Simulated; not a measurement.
# SnGeSiH: results and run times by method

SnGeSiH (SMILES [Si]1=[GeH][Sn]=1) has 4 atoms, and is taken here as neutral and with spin multiplicity 2. A run at the r²SCAN-D4/def2-SVP level (81 basis functions) needed 8.1 s, on 1 thread of an Arm Neoverse V2.

Neighbour distances: Sn–Ge 2.87 Å, Sn–Si 2.48 Å, Ge–Si 2.80 Å, Ge–H 1.67 Å. Single points, computed with an electronic-structure code. Settings: unrestricted. Each run used 1 thread of an Arm Neoverse V2.

| Method | Basis | Energy (hartree) | Wall time | Notes |
| --- | --- | --- | --- | --- |
| r²SCAN-D4 | def2-SVP (81 functions) | −2581.02781 | 8.1 s | no search from other starts; core potential |
| HF | STO-3G (55 functions) | −8301.04775 | 41 s |  |

No ratio is drawn from the two times, since the runs differ in settings. ⟨S²⟩ of the unrestricted determinant reaches 1.75, against 0.75 for a pure spin state.

The r²SCAN-D4/def2-SVP run was launched with `dft run input.yaml --threads 1 --pin off --max-ram 2610MiB --events-out events.jsonl --progress --plain --runs-dir runs`.

Times are wall-clock times, each measured once on a host shared with other jobs, which makes it rough. The times of the program are those of a development build of December 2026. Unless noted, its times include a search for a lower state from other starts. The results hold for the settings shown, and need not be converged.
